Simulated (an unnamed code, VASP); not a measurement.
# NaTlS2: results and run times by method

The system is a crystal of composition NaTlS2. A relaxation of cell and atoms at the r²SCAN+rVV10 level (8 atoms, 6×6×2 k mesh) took 2.1 min in the unnamed code, on 4 threads of an AMD EPYC (Zen 3).

Starting cell: 8 atoms, space group P-3m1, edges of 4.837, 4.837 and 10.873 Å, angles of 90°, 90° and 120°, 27.53 Å³ per atom. Relaxation of cell and atoms, computed with the unnamed code. Settings: plane waves to 500 eV with PAW; a 6×6×2 k mesh; no spin polarisation. r²SCAN+rVV10 took 2.1 min on 4 threads of an AMD EPYC (Zen 3). Result: relaxed volume 27.52 Å³/atom, gap 1.44 eV.

The cell is the same as at the start above. Single point with forces, stress and fields on a grid, computed with VASP 6.6.1. Settings: plane waves to 500 eV with PAW (Na_pv, S, Tl_d); a 6×6×2 k mesh; no spin polarisation. PBEsol result: gap 1.08 eV, pressure 0.0 GPa, largest force 0.019 eV/Å.

The r²SCAN+rVV10 run was launched with `dft run input.yaml --threads 4 --pin off --max-ram 4608MiB --backend cpu --events-out ev --progress --plain --runs-dir out`.

Times are wall-clock times, each measured once on a host shared with other jobs, which makes it rough. The times of the unnamed code are those of a development build of December 2026. Gaps are read on the k mesh, which can miss the band edges. The results hold for the settings shown, and need not be converged.
